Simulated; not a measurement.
# How long does CCSD(T) take for Ga2BOF?

Ga2BOF has 5 atoms, and is taken here as neutral and with spin multiplicity 1. A run at the CCSD(T)/def2-SVP level (106 basis functions) took 59 s, on 1 thread of an AMD EPYC (Zen 3). Every run below took under a minute.

Neighbour distances: Ga–F 2.01 Å, Ga–O 2.23 Å, B–O 1.28 Å. Single points, run with an electronic-structure code. Each one ran with 1 thread of an AMD EPYC (Zen 3).

| Method | Basis | Energy (hartree) | Correlation energy (hartree) | Wall time | Notes |
| --- | --- | --- | --- | --- | --- |
| MP2 | def2-TZVPP (189 functions) | −4046.64519 | −0.96266 | 24 s | 21 frozen orbitals |
| CCSD(T) | def2-SVP (106 functions) | −4045.78916 | −0.84799 | 59 s | 21 frozen orbitals |

No cost ratio is given, since the runs differ in settings.

Another geometry was used too. Neighbour distances: Ga–F 2.20 Å, Ga–O 2.17 Å, B–O 1.26 Å. Single point, computed with an electronic-structure code. Settings: def2-SVP (106 functions); no search from other starts. r²SCAN-D4 took 7.6 s on 1 thread of an AMD EPYC (Zen 3). Result: energy −4048.94821 hartree, HOMO–LUMO gap 3.07 eV.

The CCSD(T)/def2-SVP run was launched with `dft run input.yaml --threads 1 --pin off --max-ram 2610MiB --events-out events.jsonl --progress --plain --runs-dir runs`.

Each time is the wall time of a single run on a host shared with other jobs, which makes it rough. The times of the program are those of a development build of December 2026. Unless noted, its times include a search for a lower state from other starts. The results hold for the settings shown, and need not be converged.
